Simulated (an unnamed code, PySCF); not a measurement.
# The cost of calculations on C5H10

C5H10 has 15 atoms, and is taken here with a charge of +1 and with spin multiplicity 2. A run at the ωB97X-D3(BJ)/def2-TZVP level (215 basis functions) took 22 s in PySCF, on 1 thread of an Arm Neoverse V1.

Neighbour distances: C–C 1.33 to 1.53 Å, C–H 1.09 to 1.10 Å. Single point, computed with PySCF 2.14.0 (with in-house routines). Settings: def2-TZVP (215 functions); unrestricted; density fitting. ωB97X-D3(BJ) took 22 s on 1 thread of an Arm Neoverse V1. Result: energy −196.36313 hartree.

Another geometry was used too. Neighbour distances: C–C 1.32 to 1.55 Å, C–H 1.07 to 1.09 Å. Single point, computed with the unnamed code. Settings: 3-21G (65 functions); unrestricted HF. Result: energy −193.75147 hartree.

Times are wall-clock times, each measured once on a host shared with other jobs, which makes it rough. The unnamed code was a development build of December 2026. The results hold for the settings shown, and need not be converged.
